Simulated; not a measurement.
# Timings for Na2Te: PBEsol and r²SCAN

The system is a crystal of composition Na2Te. A relaxation of cell and atoms at the r²SCAN+rVV10 level (9 atoms, 6×4×4 k mesh) needed 2.9 min, on 4 threads of an AMD EPYC (Zen 3). Every run below took under five minutes.

Starting cell: 9 atoms, space group P-62m, edges of 4.666, 8.002 and 8.003 Å, angles of 60°, 90° and 90°, 28.75 Å³ per atom. Relaxation of cell and atoms, computed with an electronic-structure code. Settings: plane waves to 500 eV with PAW; a 6×4×4 k mesh; no spin polarisation. r²SCAN+rVV10 took 2.9 min on 4 threads of an AMD EPYC (Zen 3). Result: relaxed volume 28.72 Å³/atom, gap 2.10 eV.

Starting cell: 9 atoms, edges of 4.934, 8.202 and 8.202 Å, angles of 60.1°, 90° and 90°, 31.97 Å³ per atom. Relaxation of cell and atoms, run with an electronic-structure code. Settings: plane waves to 420 eV with PAW; a 4×4×4 k mesh; no spin polarisation. PBEsol took 61 s on 4 threads of an AMD EPYC (Zen 3). Result: relaxed volume 28.75 Å³/atom, gap 1.41 eV.

The r²SCAN+rVV10 run was launched with `dft run input.yaml --threads 4 --pin off --max-ram 4608MiB --backend cpu --events-out ev --progress --plain --runs-dir out`.

Each time is the wall time of a single run on a host shared with other jobs, which makes it rough. The times of the program are those of a development build of December 2026. Gaps are read on the k mesh, which can miss the band edges. The results hold for the settings shown, and need not be converged.
